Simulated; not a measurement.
C4H5NO2 at 3 levels of theory: results, times and hardware

C4H5NO2 (SMILES Nc1cocc1O) has 12 atoms, and is taken here as neutral and with spin multiplicity 1. A run at the CCSD(T)/def2-SVP level (123 basis functions) needed 35 s, on 2 threads of an Arm Neoverse V1. Every run below took under a minute.

Neighbour distances include: C–O 1.36 to 1.37 Å, C–N 1.39 Å, C–C 1.38 to 1.44 Å, O–H 0.97 Å. Single points, computed with an electronic-structure code. Each run used 2 threads of an Arm Neoverse V1.

Method   Basis                       Energy (hartree)  Correlation energy (hartree)  Wall time  Notes
MP2      def2-TZVPP (287 functions)  −359.95793        −1.31290                      13 s       7 frozen orbitals
CCSD(T)  def2-SVP (123 functions)    −359.35689        −1.12977                      35 s       7 frozen orbitals

No cost ratio is given, since the runs differ in settings.

Another geometry was used too. Neighbour distances include: C–O 1.35 to 1.36 Å, C–N 1.39 Å, C–C 1.36 to 1.43 Å, O–H 0.96 Å. Single point, run with an electronic-structure code. Settings: def2-SVP (123 functions); no search from other starts. r²SCAN-D4 took 3.3 s on 2 threads of an Arm Neoverse V1. Result: energy −360.13204 hartree, HOMO–LUMO gap 4.81 eV.

The CCSD(T)/def2-SVP run was launched with:
    dft run input.yaml --threads 2 --pin off --max-ram 5220MiB --events-out events.jsonl --progress --plain --runs-dir runs

Each time is the wall time of a single run on a host shared with other jobs, which makes it rough. The times of the program are those of a development build of December 2026. Unless noted, its times include a search for a lower state from other starts. Results belong to these settings; their convergence is not shown here.
